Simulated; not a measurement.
Sn2SiH2ClF: results and run times by method

Sn2SiH2ClF has 7 atoms, and is taken here as neutral and with spin multiplicity 1. A run at the r²SCAN-D4/def2-SVP level (112 basis functions) took 1.4 s, on 2 threads of an Intel Xeon 6975P-C (Granite Rapids). Every run below took under ten seconds.

Neighbour distances: Sn–Cl 2.58 to 2.79 Å, Sn–Si 2.52 to 2.71 Å, Sn–F 2.08 Å. No bond of normal length joins Sn2SiClF, H and H, which come within 0.82 Å. Single points, computed with an electronic-structure code. Each one ran with 2 threads of an Intel Xeon 6975P-C (Granite Rapids).

Method     Basis                     Energy (hartree)  HOMO–LUMO gap (eV)  Wall time  Notes
r²SCAN-D4  def2-SVP (112 functions)  −1279.09101       0.53                1.4 s      no search from other starts; core potential
HF         STO-3G (79 functions)     −12765.86720      –                   2.4 s

No ratio is drawn from the two times, since the runs differ in settings.

The r²SCAN-D4/def2-SVP run was launched with:
    dft run input.yaml --threads 2 --pin off --max-ram 4350MiB --events-out events.jsonl --progress --plain --runs-dir runs

Each time is the wall time of a single run on a host shared with other jobs, which makes it rough. The program was a development build of December 2026, and later builds may differ in speed. Unless noted, its times include a search for a lower state from other starts. The results hold for the settings shown, and need not be converged.
